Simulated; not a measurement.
# AsF3: results and run times by method

AsF3 has 4 atoms, and is taken here as neutral and with spin multiplicity 5, which need not be its ground state. A run at the CCSDT(Q)/cc-pVDZ level (69 basis functions) took 37 s, on one NVIDIA H100 GPU and 2 threads of an AMD EPYC 7R13 (Zen 3). Every run below took under five minutes.

Neighbour distances: As–F 1.71 to 1.78 Å. Single points, run with an electronic-structure code. Settings: cc-pVDZ (69 functions); unrestricted.

| Method | Energy (hartree) | Correlation energy (hartree) | Wall time | Hardware | Notes |
| --- | --- | --- | --- | --- | --- |
| PBE | −2534.41284 | – | 15 s | 1 thread, AMD EPYC 7R13 (Zen 3) |  |
| r²SCAN | −2534.88893 | – | 41 s | 1 thread, AMD EPYC 7R13 (Zen 3) |  |
| HF | −2532.13199 | – | 7.0 s | 1 thread, AMD EPYC 7R13 (Zen 3) |  |
| B3LYP | −2535.03123 | – | 5.0 s | 1 thread, AMD EPYC 7R13 (Zen 3) |  |
| PBE0 | −2534.44314 | – | 5.5 s | 1 thread, AMD EPYC 7R13 (Zen 3) |  |
| ωB97M-V | −2534.78045 | – | 40 s | 1 thread, AMD EPYC 7R13 (Zen 3) |  |
| PBE-QIDH | −2533.93537 | – | 7.5 s | 1 thread, AMD EPYC 7R13 (Zen 3) | 17 frozen orbitals |
| RPA@PBE | −2533.05915 | −1.07531 | 17 s | 1 thread, AMD EPYC 7R13 (Zen 3) | 17 frozen orbitals |
| CCSD(T) | −2532.76466 | −0.63267 | 79 s | 1 thread, AMD EPYC 7R13 (Zen 3) | 17 frozen orbitals |
| CCSDT(Q) | −2532.77334 | −0.64132 | 37 s | 1 × NVIDIA H100 + 2 threads, AMD EPYC 7R13 (Zen 3) | 17 frozen orbitals |

No ratio to PBE is drawn for the higher levels, because of different hardware or searches for a lower state. The T1 diagnostic reaches 0.072, so coupled cluster is less dependable here than usual.

The CCSDT(Q) run was launched with `dft run in.yaml --threads 2 --pin off --events-out ev --progress --plain --max-ram 24576MiB --backend cuda --devices 0, --max-vram 18GiB`.

Times are wall-clock times, each measured once on a shared host, where other jobs can slow it. Other jobs may have used the GPU too. The program was a development build of December 2026, and later builds may differ in speed. Unless noted, its times include a search for a lower state from other starts. The results hold for the settings shown, and need not be converged.
